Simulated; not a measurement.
C2H6BNS: results and run times by method

C2H6BNS (SMILES CC1NB1S) has 11 atoms, and is taken here as neutral and with spin multiplicity 1. A run at the CCSD(T)/def2-TZVPP level (250 basis functions) took 1.9 min, on 4 threads of an Arm Neoverse V1.

Neighbour distances include: B–S 1.78 Å, C–N 1.47 Å, C–C 1.51 Å, B–N 1.36 Å. Single points, run with an electronic-structure code. Each run used 4 threads of an Arm Neoverse V1.

Method     Basis                       Energy (hartree)  Correlation energy (hartree)  HOMO–LUMO gap (eV)  Dipole (D)  Wall time  Notes
PBE-D4     def2-TZVPP (250 functions)  −557.32395        –                             5.36                1.09        2.9 s      also forces
r²SCAN-D4  def2-TZVPP (250 functions)  −557.57973        –                             5.91                1.13        4.4 s      also forces
B3LYP-D4   def2-TZVPP (250 functions)  −557.74015        –                             7.11                1.08        4.1 s      also forces
PBE0-D4    def2-TZVPP (250 functions)  −557.37535        –                             7.57                –           2.7 s
ωB97X-V    def2-TZVPP (250 functions)  −557.59561        –                             11.96               –           7.0 s
B2PLYP     def2-TZVPP (250 functions)  −557.42912        –                             –                   –           4.9 s      9 frozen orbitals
MP2        def2-QZVPP (478 functions)  −556.86834        −0.87838                      –                   –           20 s       9 frozen orbitals
CCSD(T)    def2-TZVPP (250 functions)  −556.87511        −0.90359                      –                   –           1.9 min    9 frozen orbitals

At the same numerical settings on the same kind of machine, r²SCAN-D4/def2-TZVPP took about 1.5 times as long as PBE-D4/def2-TZVPP, and B3LYP-D4/def2-TZVPP about 1.4 times. No ratio to PBE-D4/def2-TZVPP is drawn for the other higher levels, since the runs differ in settings.

The CCSD(T)/def2-TZVPP run was launched with:
    dft run in.yaml --threads 4 --pin off --events-out ev --progress --plain --max-ram 10444MiB

Times are wall-clock times, each measured once on a host shared with other jobs, which makes it rough. The times of the program are those of a development build of December 2026. Unless noted, its times include a search for a lower state from other starts. The results hold for the settings shown, and need not be converged.
